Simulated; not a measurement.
# How long does r²SCAN take for SnN2H3F?

SnN2H3F has 7 atoms, and is taken here as neutral and with spin multiplicity 1. A run at the r²SCAN-D4/def2-SVP level (83 basis functions) finished in 0.66 s, on 2 threads of an Intel Xeon 6975P-C (Granite Rapids). Every run below took under ten seconds.

Neighbour distances include: Sn–F 2.07 Å, Sn–N 2.57 Å, N–N 1.25 Å, Sn–H 2.07 Å. Single points, run with an electronic-structure code. Each one ran with 2 threads of an Intel Xeon 6975P-C (Granite Rapids).
- r²SCAN-D4 (def2-SVP, 83 functions; no search from other starts; core potential): 0.66 s; energy −425.17585 hartree, HOMO–LUMO gap 1.45 eV
- HF (STO-3G, 45 functions): 0.28 s; energy −6170.33307 hartree

No ratio is drawn from the two times, since the runs differ in settings.

The r²SCAN-D4/def2-SVP run was launched with `dft run input.yaml --threads 2 --pin off --max-ram 4350MiB --events-out events.jsonl --progress --plain --runs-dir runs`.

Times are wall-clock times, each measured once on a host shared with other jobs, which makes it rough. The program was a development build of December 2026, and later builds may differ in speed. Unless noted, its times include a search for a lower state from other starts. The results hold for the settings shown, and need not be converged.
